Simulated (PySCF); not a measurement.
# What WP04 and PBE0 cost for C9H8

C9H8 (SMILES C#CC12C(C)=CC3C1C32) has 17 atoms, and is taken here as neutral and with spin multiplicity 1. An NMR calculation at the PBE0/pcSseg-1 level (193 basis functions) finished in 35 s in PySCF, on 1 thread of an Arm Neoverse V2. Every run below took under a minute.

Neighbour distances: C–C 1.20 to 1.53 Å, C–H 1.05 to 1.09 Å. NMR calculations, computed with PySCF 2.14.0 (with in-house routines). Settings: density fitting. Hardware for each run: 1 thread of an Arm Neoverse V2.

| Method | Basis | Mean C shielding (ppm) | Mean H shielding (ppm) | HOMO–LUMO gap (eV) | Wall time | Notes |
| --- | --- | --- | --- | --- | --- | --- |
| PBE0 | pcSseg-1 (193 functions) | 113.8 | 28.81 | 6.53 | 35 s | also field gradients and fields on a grid |
| WP04 | 6-311G** (210 functions) | 109.0 | 29.66 | 5.60 | 33 s |  |

No cost ratio is given, since the runs differ in settings.

Each time is the wall time of a single run on a host shared with other jobs, which makes it rough. Results belong to these settings; their convergence is not shown here.
